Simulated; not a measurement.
# The cost of calculations on C4H5BClF

C4H5BClF (SMILES FB(Cl)C1C2CC21) has 12 atoms, and is taken here as neutral and with spin multiplicity 1. A run at the CCSD(T)/def2-SVP level (127 basis functions) took 30 s, on 2 threads of an Intel Xeon at 2.7 GHz. Every run below took under a minute.

Neighbour distances include: B–Cl 1.77 Å, B–F 1.32 Å, C–C 1.47 to 1.52 Å, B–C 1.55 Å. Single points, run with an electronic-structure code. Each one ran with 2 threads of an Intel Xeon at 2.7 GHz.
- MP2 (def2-TZVPP, 298 functions; 11 frozen orbitals): 13 s; energy −739.33368 hartree, correlation energy −1.18369 hartree
- CCSD(T) (def2-SVP, 127 functions; 11 frozen orbitals): 30 s; energy −738.69287 hartree, correlation energy −1.01552 hartree

No cost ratio is given, since the runs differ in settings.

Another geometry was used too. Neighbour distances include: B–Cl 1.72 Å, B–F 1.32 Å, C–C 1.47 to 1.52 Å, B–C 1.56 Å. Single point, run with an electronic-structure code. Settings: def2-SVP (127 functions); no search from other starts. r²SCAN-D4 took 2.2 s on 2 threads of an Intel Xeon at 2.7 GHz. Result: energy −739.82466 hartree.

The CCSD(T)/def2-SVP run was launched with `dft run input.yaml --threads 2 --pin off --max-ram 4350MiB --events-out events.jsonl --progress --plain --runs-dir runs`.

Each time is the wall time of a single run on a shared host, where other jobs can slow it. The times of the program are those of a development build of December 2026. Unless noted, its times include a search for a lower state from other starts. The results hold for the settings shown, and need not be converged.
